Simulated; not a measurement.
# Timings for CH6Al2: PBE, CCSD(T) and more

CH6Al2 has 9 atoms, and is taken here as neutral and with spin multiplicity 1. A run at the CCSD(T)/def2-TZVPP level (199 basis functions) took 34 s, on 2 threads of an Arm Neoverse V2. Every run below took under a minute.

Neighbour distances: Al–Al 2.74 Å, Al–C 2.10 to 2.27 Å, Al–H 1.59 to 1.86 Å, C–H 1.10 to 1.11 Å. Single points, computed with an electronic-structure code. Settings: def2-TZVPP (199 functions). Each run used 2 threads of an Arm Neoverse V2.

| Method | Energy (hartree) | Correlation energy (hartree) | HOMO–LUMO gap (eV) | Wall time | Notes |
| --- | --- | --- | --- | --- | --- |
| PBE-D4 | −526.23374 | – | – | 2.5 s |  |
| r²SCAN-D4 | −526.48405 | – | – | 5.5 s |  |
| B3LYP-D4 | −526.63405 | – | – | 3.0 s |  |
| PBE0-D4 | −526.28937 | – | 4.48 | 3.4 s |  |
| ωB97M-V | −526.49933 | – | – | 10 s |  |
| CCSD(T) | −525.60128 | −0.41550 | – | 34 s | 11 frozen orbitals |

With matching settings and hardware, r²SCAN-D4 took about 2.2 times as long as PBE-D4, ωB97M-V about 4.1 times and CCSD(T) about 14 times.

The CCSD(T) run was launched with `dft run in.yaml --threads 2 --pin off --events-out ev --progress --plain --max-ram 4352MiB`.

Times are wall-clock times, each measured once on a host shared with other jobs, which makes it rough. The times of the program are those of a development build of December 2026. Unless noted, its times include a search for a lower state from other starts. The results hold for the settings shown, and need not be converged.
